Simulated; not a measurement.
# The cost of calculations on C2H11InSSi2

C2H11InSSi2 has 17 atoms, and is taken here as neutral and with spin multiplicity 1. A run at the CCSD(T)/def2-TZVPP level (392 basis functions) finished in 22 s, on one NVIDIA H100 GPU and 2 threads of an AMD EPYC 7R13 (Zen 3). Every run below took under a minute.

Neighbour distances include: In–S 2.82 Å, In–Si 3.08 Å, In–C 2.22 Å, Si–S 2.20 Å. Single points, computed with an electronic-structure code. Settings: core potential. Each run used one NVIDIA H100 GPU and 2 threads of an AMD EPYC 7R13 (Zen 3).

| Method | Basis | Energy (hartree) | Correlation energy (hartree) | HOMO–LUMO gap (eV) | Dipole (D) | Wall time | Notes |
| --- | --- | --- | --- | --- | --- | --- | --- |
| LDA | def2-TZVPP (392 functions) | −1245.40451 | – | 4.26 | – | 2.5 s |  |
| revPBE-D4 | def2-TZVPP (392 functions) | −1250.09307 | – | 4.39 | – | 2.5 s |  |
| B97M-V | def2-TZVPP (392 functions) | −1249.98163 | – | 4.72 | – | 5.5 s |  |
| r²SCAN-D4 | def2-TZVPP (392 functions) | −1250.16277 | – | 4.81 | 2.03 | 3.9 s | also forces |
| BHLYP-D4 | def2-TZVPP (392 functions) | −1250.10262 | – | 7.80 | – | 3.0 s |  |
| HSE06-D4 | def2-TZVPP (392 functions) | −1249.71930 | – | 5.38 | – | 3.7 s |  |
| PBE0-D4 | def2-TZVPP (392 functions) | −1249.74815 | – | 6.13 | – | 2.8 s |  |
| B2PLYP | def2-TZVPP (392 functions) | −1249.54368 | – | – | – | 3.9 s | 21 frozen orbitals |
| MP2 | def2-QZVPP (736 functions) | −1248.18225 | −1.33498 | – | – | 9.5 s | 21 frozen orbitals |
| RPA@PBE | def2-TZVPP (392 functions) | −1248.56858 | −1.84779 | – | – | 4.4 s | 21 frozen orbitals |
| CCSD(T) | def2-TZVPP (392 functions) | −1248.02310 | −1.20983 | – | – | 22 s | 21 frozen orbitals |

No ratio to LDA/def2-TZVPP is drawn for the higher levels, because of different settings or a GPU on a shared host.

The CCSD(T)/def2-TZVPP run was launched with `dft run in.yaml --threads 2 --pin off --events-out ev --progress --plain --max-ram 22528MiB --backend cuda --devices 0, --max-vram 18GiB`.

Each time is the wall time of a single run on a shared host, where other jobs can slow it. Other jobs may have used the GPU too. The times of the program are those of a development build of December 2026. Unless noted, its times include a search for a lower state from other starts. The results hold for the settings shown, and need not be converged.
